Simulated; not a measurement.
# Li2PdHg: results and run times by method

The system is a crystal of composition Li2PdHg. A relaxation of cell and atoms at the r²SCAN level (4 atoms, 14×14×14 k mesh) took 69 s, on 1 thread of an Arm Neoverse V1. Every run below took under five minutes.

Starting cell: 4 atoms, space group Fm-3m, edges of 4.372 Å, angles of 60°, 14.78 Å³ per atom. Relaxations of cell and atoms, run with an electronic-structure code. Settings: a 14×14×14 k mesh; no spin polarisation.
- PBE (plane waves to 420 eV with PAW): 27 s on 1 thread of an Arm Neoverse V2; relaxed volume 15.40 Å³/atom, no gap
- r²SCAN (plane waves to 500 eV with PAW): 69 s on 1 thread of an Arm Neoverse V1; relaxed volume 14.89 Å³/atom, no gap

No ratio is drawn from the two times, since the runs differ in hardware and settings.

The r²SCAN run was launched with `dft run input.yaml --threads 1 --pin off --max-ram 2560MiB --backend cpu --events-out ev --progress --plain --runs-dir out`.

Times are wall-clock times, each measured once on a shared host, where other jobs can slow it. The program was a development build of December 2026, and later builds may differ in speed. The results hold for the settings shown, and need not be converged.
